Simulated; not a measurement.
# BSnH3Cl: results and run times by method

BSnH3Cl has 6 atoms, and is taken here as neutral and with spin multiplicity 2. A run at the CCSD(T)/def2-SVP level (73 basis functions) needed 32 s, on 1 thread of an AMD EPYC (Zen 3). Every run below took under a minute.

Neighbour distances include: Sn–Cl 2.80 Å, B–Sn 2.56 Å, B–Cl 1.87 Å, Sn–H 1.79 Å. Single points, computed with an electronic-structure code. Settings: unrestricted; core potential. Hardware for each run: 1 thread of an AMD EPYC (Zen 3).

| Method | Basis | Energy (hartree) | Correlation energy (hartree) | Dipole (D) | Wall time | Notes |
| --- | --- | --- | --- | --- | --- | --- |
| PBE0 | def2-TZVPD (166 functions) | −700.98017 | – | 1.90 | 26 s | also forces |
| MP2 | def2-TZVPP (165 functions) | −699.90176 | −0.60771 | – | 17 s | 10 frozen orbitals |
| CCSD(T) | def2-SVP (73 functions) | −699.47264 | −0.37091 | – | 32 s | 10 frozen orbitals |

No ratio to PBE0/def2-TZVPD is drawn for MP2/def2-TZVPP or CCSD(T)/def2-SVP, since the runs differ in settings.

Another geometry was used too. Neighbour distances include: Sn–Cl 2.56 Å, B–Sn 2.56 Å, B–Cl 1.80 Å, Sn–H 1.82 Å. Single point, computed with an electronic-structure code. Settings: def2-SVP (73 functions); unrestricted; no search from other starts; core potential. r²SCAN-D4 took 6.3 s on 1 thread of an AMD EPYC (Zen 3). Result: energy −700.99809 hartree.

The CCSD(T)/def2-SVP run was launched with `dft run input.yaml --threads 1 --pin off --max-ram 2610MiB --events-out events.jsonl --progress --plain --runs-dir runs`.

Times are wall-clock times, each measured once on a shared host, where other jobs can slow it. The program was a development build of December 2026, and later builds may differ in speed. Unless noted, its times include a search for a lower state from other starts. The results hold for the settings shown, and need not be converged.
